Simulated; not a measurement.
Al12 at 6 levels of theory: results, times and hardware

Al12 has 12 atoms, and is taken here as neutral and with spin multiplicity 3, which need not be its ground state. A run at the PBE0-D4/def2-SVP level (216 basis functions) took 41 s, on 4 threads of an Intel Xeon at 2.5 GHz, building on an earlier run. Every run below took under five minutes.

Neighbour distances: Al–Al 2.53 to 2.98 Å. Single points, run with an electronic-structure code. Settings: unrestricted; no search from other starts. Each run used 4 threads of an Intel Xeon at 2.5 GHz.

Method      Basis                     Energy (hartree)  Wall time  Notes
LDA         def2-SVP (216 functions)  −2895.88578       12 s       started from an earlier run
PBE-D4      def2-SVP (216 functions)  −2906.81821       27 s       started from an earlier run
r²SCAN-D4   def2-SVP (216 functions)  −2908.08397       85 s       started from an earlier run
HF          STO-3G (108 functions)    −2867.52061       32 s
PBE0-D4     def2-SVP (216 functions)  −2907.05691       41 s       started from an earlier run
r²SCAN0-D4  def2-SVP (216 functions)  −2908.01256       1.9 min    started from an earlier run

No ratio to PBE-D4/def2-SVP is drawn for r²SCAN-D4/def2-SVP, PBE0-D4/def2-SVP or r²SCAN0-D4/def2-SVP, because of a start from an earlier run. ⟨S²⟩ of the unrestricted determinant reaches 3.63, against 2.00 for a pure spin state.

The PBE0-D4/def2-SVP run was launched with:
    dft run in.yaml --threads 4 --pin off --events-out ev --progress --plain --max-ram 6963MiB

Times are wall-clock times, each measured once on a shared host, where other jobs can slow it. The times of the program are those of a development build of December 2026. Results belong to these settings; their convergence is not shown here.
